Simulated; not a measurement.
# Timings for HfMo30: PBE and r²SCAN

The system is a supercell of composition HfMo30. A run at the r²SCAN level (31 atoms, 2×2×2 k mesh) needed 12 s, on 8 threads of an AMD EPYC 9R45 (Zen 5).

Cell: 31 atoms, edges of 8.942 Å, angles of 60°, 16.31 Å³ per atom. Single points with forces, run with an electronic-structure code. Settings: no spin polarisation. Hardware for each run: 8 threads of an AMD EPYC 9R45 (Zen 5).

| Method | Basis | k mesh | Gap (eV) | Largest force (eV/Å) | Wall time |
| --- | --- | --- | --- | --- | --- |
| PBE | PAW (an earlier set), 420 eV | 4×4×4 | none | 0.285 | 41 s |
| r²SCAN | PAW (an earlier set), 500 eV | 2×2×2 | none | 0.062 | 12 s |

No ratio is drawn from the two times, since the runs differ in settings.

The r²SCAN run was launched with `dft run input.yaml --threads 8 --pin off --max-ram 18841MiB --backend cpu --events-out ev --progress --plain --runs-dir out`.

Each time is the wall time of a single run on a host shared with other jobs, which makes it rough. The times of the program are those of a development build of December 2026. Results belong to these settings; their convergence is not shown here.
